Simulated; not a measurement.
# What r²SCAN and CCSD(T) cost for C5H12Ge

C5H12Ge (SMILES [CH3][GeH]([CH3])[CH]1CC1) has 18 atoms, and is taken here as neutral and with spin multiplicity 1. A run at the CCSD(T)/def2-SVP level (162 basis functions) took 37 s, on 4 threads of an Intel Xeon Platinum 8259CL (Cascade Lake). Every run below took under a minute.

Neighbour distances: Ge–C 1.94 to 1.96 Å, C–C 1.50 to 1.51 Å, Ge–H 1.55 Å, C–H 1.09 to 1.10 Å. Single points, computed with an electronic-structure code. Each one ran with 4 threads of an Intel Xeon Platinum 8259CL (Cascade Lake).

| Method | Basis | Energy (hartree) | Correlation energy (hartree) | Wall time | Notes |
| --- | --- | --- | --- | --- | --- |
| MP2 | def2-TZVPP (371 functions) | −2272.87649 | −1.13367 | 11 s | 14 frozen orbitals |
| CCSD(T) | def2-SVP (162 functions) | −2272.30914 | −1.04323 | 37 s | 14 frozen orbitals |

No ratio is drawn from the two times, since the runs differ in settings.

Another geometry was used too. Neighbour distances: Ge–C 1.97 to 1.98 Å, C–C 1.49 to 1.50 Å, Ge–H 1.52 Å, C–H 1.08 to 1.09 Å. Single point, run with an electronic-structure code. Settings: def2-SVP (162 functions); no search from other starts. r²SCAN-D4 took 2.2 s on 4 threads of an Intel Xeon Platinum 8259CL (Cascade Lake). Result: energy −2274.20026 hartree.

The CCSD(T)/def2-SVP run was launched with `dft run input.yaml --threads 4 --pin off --max-ram 7830MiB --events-out events.jsonl --progress --plain --runs-dir runs`.

Each time is the wall time of a single run on a host shared with other jobs, which makes it rough. The program was a development build of December 2026, and later builds may differ in speed. Unless noted, its times include a search for a lower state from other starts. The results hold for the settings shown, and need not be converged.
